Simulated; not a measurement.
# Timings for AlGeSiH6F: HF and r²SCAN

AlGeSiH6F has 10 atoms, and is taken here as neutral and with spin multiplicity 1. A run at the r²SCAN-D4/def2-SVP level (112 basis functions) finished in 1.2 s, on 2 threads of an Intel Xeon 6975P-C (Granite Rapids). Every run below took under ten seconds.

Neighbour distances include: Al–Ge 2.61 Å, Al–Si 2.47 Å, Al–F 1.66 Å, Ge–H 1.61 to 1.88 Å. Single points, run with an electronic-structure code. Hardware for each run: 2 threads of an Intel Xeon 6975P-C (Granite Rapids).

| Method | Basis | Energy (hartree) | HOMO–LUMO gap (eV) | Wall time | Notes |
| --- | --- | --- | --- | --- | --- |
| r²SCAN-D4 | def2-SVP (112 functions) | −2711.74110 | 2.78 | 1.2 s | no search from other starts |
| HF | STO-3G (47 functions) | −2677.75274 | – | 0.18 s |  |

No cost ratio is given, since the runs differ in settings.

The r²SCAN-D4/def2-SVP run was launched with `dft run input.yaml --threads 2 --pin off --max-ram 4350MiB --events-out events.jsonl --progress --plain --runs-dir runs`.

Each time is the wall time of a single run on a host shared with other jobs, which makes it rough. The program was a development build of December 2026, and later builds may differ in speed. Unless noted, its times include a search for a lower state from other starts. The results hold for the settings shown, and need not be converged.
